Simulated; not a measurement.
# What PBE and CCSD(T) cost for C3H6GeO

C3H6GeO (SMILES C#C[O][GeH2][CH3]) has 11 atoms, and is taken here as neutral and with spin multiplicity 1. A run at the CCSD(T)/def2-TZVPP level (256 basis functions) needed 4.0 min, on 4 threads of an Arm Neoverse V2. Every run below took under five minutes.

Neighbour distances include: Ge–O 1.83 Å, Ge–C 1.93 Å, C–O 1.28 Å, C–C 1.20 Å. Single points, run with an electronic-structure code. Each one ran with 4 threads of an Arm Neoverse V2.

| Method | Basis | Energy (hartree) | Correlation energy (hartree) | HOMO–LUMO gap (eV) | Dipole (D) | Wall time | Notes |
| --- | --- | --- | --- | --- | --- | --- | --- |
| PBE-D4 | def2-TZVPP (256 functions) | −2269.62042 | – | 4.59 | 3.06 | 2.2 s | also forces |
| r²SCAN-D4 | def2-TZVPP (256 functions) | −2270.05240 | – | 5.15 | 3.13 | 4.4 s | also forces |
| B3LYP-D4 | def2-TZVPP (256 functions) | −2270.23642 | – | 6.29 | 3.09 | 4.4 s | also forces |
| PBE0-D4 | def2-TZVPP (256 functions) | −2269.68528 | – | 6.77 | – | 2.8 s |  |
| ωB97X-V | def2-TZVPP (256 functions) | −2269.91843 | – | 11.22 | – | 7.0 s |  |
| B2PLYP | def2-TZVPP (256 functions) | −2269.64778 | – | – | – | 5.5 s | 13 frozen orbitals |
| MP2 | def2-QZVPP (497 functions) | −2268.68135 | −1.28299 | – | – | 25 s | 13 frozen orbitals |
| CCSD(T) | def2-TZVPP (256 functions) | −2268.38628 | −1.03864 | – | – | 4.0 min | 13 frozen orbitals |

On like hardware and at like settings, r²SCAN-D4/def2-TZVPP took about 2.0 times as long as PBE-D4/def2-TZVPP, and B3LYP-D4/def2-TZVPP about 2.0 times. No ratio to PBE-D4/def2-TZVPP is drawn for the other higher levels, since the runs differ in settings.

The CCSD(T)/def2-TZVPP run was launched with `dft run in.yaml --threads 4 --pin off --events-out ev --progress --plain --max-ram 10444MiB`.

Each time is the wall time of a single run on a host shared with other jobs, which makes it rough. The times of the program are those of a development build of December 2026. Unless noted, its times include a search for a lower state from other starts. The results hold for the settings shown, and need not be converged.
